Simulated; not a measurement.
# The cost of calculations on SrS2

SrS2 has 3 atoms, and is taken here as neutral and with spin multiplicity 3, which need not be its ground state. A run at the PBE0-D4/def2-TZVPD level (125 basis functions) needed 36 s, on 4 threads of an Arm Neoverse V2. Every run below took under a minute.

Neighbour distances: Sr–S 2.60 Å. Single points, run with an electronic-structure code. Settings: def2-TZVPD (125 functions); unrestricted; no search from other starts; core potential. Each one ran with 4 threads of an Arm Neoverse V2.

| Method | Energy (hartree) | Wall time | Notes |
| --- | --- | --- | --- |
| PBE-D4 | −826.78405 | 10 s | started from an earlier run |
| r²SCAN-D4 | −827.07929 | 20 s | started from an earlier run |
| PBE0-D4 | −826.83293 | 36 s |  |

No ratio to PBE-D4 is drawn for r²SCAN-D4 or PBE0-D4, because of different settings or a start from an earlier run.

The PBE0-D4 run was launched with `dft run in.yaml --threads 4 --pin off --events-out ev --progress --plain --max-ram 3916MiB`.

Each time is the wall time of a single run on a host shared with other jobs, which makes it rough. The program was a development build of December 2026, and later builds may differ in speed. The results hold for the settings shown, and need not be converged.
